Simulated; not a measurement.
# Si8O15Cl: results and run times by method

The system is a supercell of composition Si8O15Cl with a charge of +1 per cell. A run at the HSE06 level (24 atoms, 1×1×1 shifted k mesh) finished in 11 s, on 8 threads of an Arm Neoverse V2, building on an earlier run. Every run below took under a minute.

Cell: 24 atoms, edges of 8.726, 8.726 and 7.186 Å, angles of 65.7°, 65.7° and 48.6°, 15.27 Å³ per atom. Single points with forces, computed with an electronic-structure code. Settings: a 1×1×1 shifted k mesh; no spin polarisation. Each run used 8 threads of an Arm Neoverse V2.

| Method | Basis | Gap (eV) | Largest force (eV/Å) | Wall time | Notes |
| --- | --- | --- | --- | --- | --- |
| LDA | PAW (an earlier set), 420 eV | 5.58 | 0.504 | 1.4 s |  |
| PBE | PAW (an earlier set), 550 eV | 5.74 | 0.013 | 2.7 s |  |
| r²SCAN | PAW (an earlier set), 500 eV | 6.45 | 0.429 | 4.1 s |  |
| HSE06 | PAW (an earlier set), 420 eV | 7.61 | 0.504 | 11 s | started from an earlier run; also populations and analysis of states |

No ratio to PBE is drawn for r²SCAN or HSE06, since the runs differ in settings. From LDA to HSE06 the gap goes from 5.58 to 7.61 eV.

The HSE06 run was launched with `dft run input.yaml --threads 8 --pin off --max-ram 19783MiB --backend cpu --events-out ev --progress --plain --runs-dir out`.

Times are wall-clock times, each measured once on a shared host, where other jobs can slow it. The times of the program are those of a development build of December 2026. Gaps lie between the cell's highest filled and lowest empty level on the k mesh. The 1×1×1 mesh is coarse, and a denser one would cost more. Results belong to these settings; their convergence is not shown here.
